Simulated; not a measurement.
# Timings for CH3GaP: r²SCAN, CCSD(T) and more

CH3GaP (SMILES C=[P][GaH+]) has 6 atoms, and is taken here with a charge of +1 and with spin multiplicity 1. A run at the CCSD(T)/def2-TZVPP level (163 basis functions) needed 21 s, on 2 threads of an Intel Xeon Platinum 8375C (Ice Lake). Every run below took under a minute.

Neighbour distances: Ga–P 2.33 Å, C–P 1.69 Å, Ga–H 1.56 Å, C–H 1.10 Å. Single points, computed with an electronic-structure code. Each run used 2 threads of an Intel Xeon Platinum 8375C (Ice Lake).
- PBE0 (def2-TZVPD, 161 functions; also forces): 2.8 s; energy −2305.39437 hartree, HOMO–LUMO gap 5.10 eV
- CCSD(T) (def2-TZVPP, 163 functions; 15 frozen orbitals): 21 s; energy −2303.89135 hartree, correlation energy −0.55427 hartree

No cost ratio is given, since the runs differ in settings.

Another geometry was used too. Neighbour distances: Ga–P 2.45 Å, C–P 1.66 Å, Ga–H 1.68 Å, C–H 1.08 Å. Single point, run with an electronic-structure code. Settings: def2-SVP (79 functions); no search from other starts. r²SCAN-D4 took 0.85 s on 2 threads of an Intel Xeon Platinum 8375C (Ice Lake). Result: energy −2305.34880 hartree, HOMO–LUMO gap 3.49 eV.

The CCSD(T)/def2-TZVPP run was launched with `dft run input.yaml --threads 2 --pin off --max-ram 4350MiB --events-out events.jsonl --progress --plain --runs-dir runs`.

Times are wall-clock times, each measured once on a host shared with other jobs, which makes it rough. The times of the program are those of a development build of December 2026. Unless noted, its times include a search for a lower state from other starts. The results hold for the settings shown, and need not be converged.
